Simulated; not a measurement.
# CH4NTe: results and run times by method

CH4NTe (SMILES [CH2+][Te]N) has 7 atoms, and is taken here with a charge of +1 and with spin multiplicity 1. A run at the CCSD(T)/def2-TZVPP level (168 basis functions) finished in 52 s, on 2 threads of an Arm Neoverse V1.

Neighbour distances: N–Te 1.94 Å, C–Te 1.92 Å, N–H 1.01 Å, C–H 1.08 to 1.09 Å. Single points, run with an electronic-structure code. Settings: def2-TZVPP (168 functions); core potential. Each one ran with 2 threads of an Arm Neoverse V1.

| Method | Energy (hartree) | Correlation energy (hartree) | HOMO–LUMO gap (eV) | Wall time | Notes |
| --- | --- | --- | --- | --- | --- |
| PBE-D4 | −362.88716 | – | – | 1.7 s |  |
| r²SCAN-D4 | −363.05480 | – | – | 3.3 s |  |
| B3LYP-D4 | −363.10238 | – | – | 2.4 s |  |
| PBE0-D4 | −362.90178 | – | 4.33 | 2.2 s |  |
| ωB97M-V | −362.92376 | – | – | 7.5 s |  |
| CCSD(T) | −362.23388 | −0.86627 | – | 52 s | 6 frozen orbitals |

With matching settings and hardware, r²SCAN-D4 took about 1.9 times as long as PBE-D4, ωB97M-V about 4.4 times and CCSD(T) about 30 times.

The CCSD(T) run was launched with `dft run in.yaml --threads 2 --pin off --events-out ev --progress --plain --max-ram 4352MiB`.

Times are wall-clock times, each measured once on a shared host, where other jobs can slow it. The program was a development build of December 2026, and later builds may differ in speed. Unless noted, its times include a search for a lower state from other starts. Results belong to these settings; their convergence is not shown here.
